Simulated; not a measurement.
BeMnIr2 at 2 levels of theory: results, times and hardware

The system is a crystal of composition BeMnIr2. A relaxation of cell and atoms at the r²SCAN level (4 atoms, 14×14×14 k mesh) took 4.4 min, on 1 thread of an AMD EPYC 7R43 (Zen 3). Every run below took under five minutes.

Starting cell: 4 atoms, space group Fm-3m, edges of 4.116 Å, angles of 60°, 12.32 Å³ per atom. Relaxations of cell and atoms, computed with an electronic-structure code. Further output: populations. Settings: a 14×14×14 k mesh; spin-polarised.

Method  Basis        Relaxed volume (Å³/atom)  Gap (eV)  Net moment (μB)  Wall time  Hardware
PBE     PAW, 420 eV  12.44                     none      3.04             93 s       1 thread, Arm Neoverse V1
r²SCAN  PAW, 500 eV  12.27                     none      3.10             4.4 min    1 thread, AMD EPYC 7R43 (Zen 3)

No ratio is drawn from the two times, since the runs differ in hardware and settings.

The r²SCAN run was launched with:
    dft run input.yaml --threads 1 --pin off --max-ram 2560MiB --backend cpu --events-out ev --progress --plain --runs-dir out

Each time is the wall time of a single run on a host shared with other jobs, which makes it rough. The times of the program are those of a development build of December 2026. With spin, its times can include a search for a lower state. Some runs may not have reached the lowest state. The results hold for the settings shown, and need not be converged.
